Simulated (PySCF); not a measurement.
# C6H6B2: results and run times by method

C6H6B2 (SMILES C#CC1=CBC=CB1) has 14 atoms, and is taken here as neutral and with spin multiplicity 1. An NMR calculation at the PBE0/pcSseg-1 level (166 basis functions) finished in 9.8 s in PySCF, on 1 thread of an Arm Neoverse V2.

Neighbour distances: C–C 1.20 to 1.41 Å, B–C 1.54 to 1.56 Å, C–H 1.05 to 1.09 Å, B–H 1.17 Å. NMR calculations, run with PySCF 2.14.0 (with in-house routines). Settings: density fitting. Each one ran with 1 thread of an Arm Neoverse V2.
- B97-D (def2-SVPD, 208 functions; also field gradients and a triplet excitation): 35 s; mean C shielding 57.5 ppm, mean H shielding 25.35 ppm, HOMO–LUMO gap 1.85 eV
- PBE0 (pcSseg-1, 166 functions): 9.8 s; mean C shielding 39.8 ppm, mean H shielding 25.04 ppm, HOMO–LUMO gap 3.54 eV

No ratio is drawn from the two times, since the runs differ in settings.

Each time is the wall time of a single run on a shared host, where other jobs can slow it. The results hold for the settings shown, and need not be converged.
